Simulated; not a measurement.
# Ge3F5 at 3 levels of theory: results, times and hardware

Ge3F5 has 8 atoms, and is taken here with a charge of +1 and with spin multiplicity 3, which need not be its ground state. A run at the PBE0-D4/def2-TZVP level (299 basis functions) took 45 s, on 4 threads of an Arm Neoverse V1. Every run below took under a minute.

Neighbour distances: Ge–Ge 2.65 to 2.67 Å, Ge–F 1.74 to 1.99 Å. Single points, run with an electronic-structure code. Settings: def2-TZVP (299 functions); unrestricted; no search from other starts. Each one ran with 4 threads of an Arm Neoverse V1.

| Method | Energy (hartree) | Wall time | Notes |
| --- | --- | --- | --- |
| LDA | −6717.69140 | 4.6 s | started from an earlier run |
| PBE-D4 | −6728.91791 | 9.0 s | started from an earlier run |
| PBE0-D4 | −6729.03735 | 45 s |  |

No ratio to PBE-D4 is drawn for PBE0-D4, since the runs differ in settings.

The PBE0-D4 run was launched with `dft run in.yaml --threads 4 --pin off --events-out ev --progress --plain --max-ram 6963MiB`.

Times are wall-clock times, each measured once on a shared host, where other jobs can slow it. The program was a development build of December 2026, and later builds may differ in speed. Results belong to these settings; their convergence is not shown here.
